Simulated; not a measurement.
Mo17GaHS36 at 3 levels of theory: results, times and hardware

The system is a supercell of composition Mo17GaHS36 with a charge of −1 per cell. A run at the HSE06 level (55 atoms, 1×1×1 shifted k mesh) finished in 14 min, on 8 threads of an Arm Neoverse V2, building on an earlier run.

Cell: 55 atoms, edges of 9.367, 9.367 and 12.083 Å, angles of 90°, 90° and 120°, 16.69 Å³ per atom. Single points with forces, computed with an electronic-structure code. Settings: a 1×1×1 shifted k mesh; spin-polarised; total moment held.

Method  Basis                         Gap (eV)  Largest force (eV/Å)  Net moment (μB)  Wall time  Hardware                                            Notes
PBE     PAW (an earlier set), 550 eV  0.17      0.030                 1.00             40 s       8 threads, Arm Neoverse V2
r²SCAN  PAW (an earlier set), 500 eV  0.27      0.372                 1.00             66 s       8 threads, Arm Neoverse V2
HSE06   PAW (an earlier set), 420 eV  –         0.640                 –                14 min     8 threads, Arm Neoverse V2                          started from an earlier run; also populations, field gradients and analysis of states
HSE06   PAW (an earlier set), 420 eV  –         0.640                 –                68 s       1 × NVIDIA H100 + 2 threads, AMD EPYC 7R13 (Zen 3)  started from an earlier run; also populations, field gradients and analysis of states

No ratio to PBE is drawn for r²SCAN, HSE06 (CPU) or HSE06 (GPU), since the runs differ in hardware or settings. At one k point in this cell, the results of HSE06 (CPU) and HSE06 (GPU) may be off.

The HSE06 (CPU) run was launched with:
    dft run input.yaml --threads 8 --pin off --max-ram 18841MiB --backend cpu --events-out ev --progress --plain --runs-dir out

Times are wall-clock times, each measured once on a host shared with other jobs, which makes it rough. Other jobs may have used the GPU too. The times of the program are those of a development build of December 2026. With spin, its times can include a search for a lower state. Gaps lie between the cell's highest filled and lowest empty level on the k mesh. The 1×1×1 mesh is coarse, and a denser one would cost more. The results hold for the settings shown, and need not be converged.
